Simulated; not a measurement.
# What HF and r²SCAN cost for GaBSiH3Cl

GaBSiH3Cl has 7 atoms, and is taken here as neutral and with spin multiplicity 1. A run at the r²SCAN-D4/def2-SVP level (97 basis functions) took 3.3 s, on 1 thread of an Intel Xeon Platinum 8259CL (Cascade Lake). Every run below took under ten seconds.

Neighbour distances include: Ga–Cl 2.36 Å, Ga–Si 2.87 Å, Ga–B 2.07 Å, Si–Cl 2.37 Å. Single points, run with an electronic-structure code. Each run used 1 thread of an Intel Xeon Platinum 8259CL (Cascade Lake).
- r²SCAN-D4 (def2-SVP, 97 functions; no search from other starts): 3.3 s; energy −2700.59059 hartree, HOMO–LUMO gap 2.60 eV
- HF (STO-3G, 44 functions): 0.79 s; energy −2667.09989 hartree

No ratio is drawn from the two times, since the runs differ in settings.

The r²SCAN-D4/def2-SVP run was launched with `dft run input.yaml --threads 1 --pin off --max-ram 2610MiB --events-out events.jsonl --progress --plain --runs-dir runs`.

Each time is the wall time of a single run on a shared host, where other jobs can slow it. The times of the program are those of a development build of December 2026. Unless noted, its times include a search for a lower state from other starts. Results belong to these settings; their convergence is not shown here.
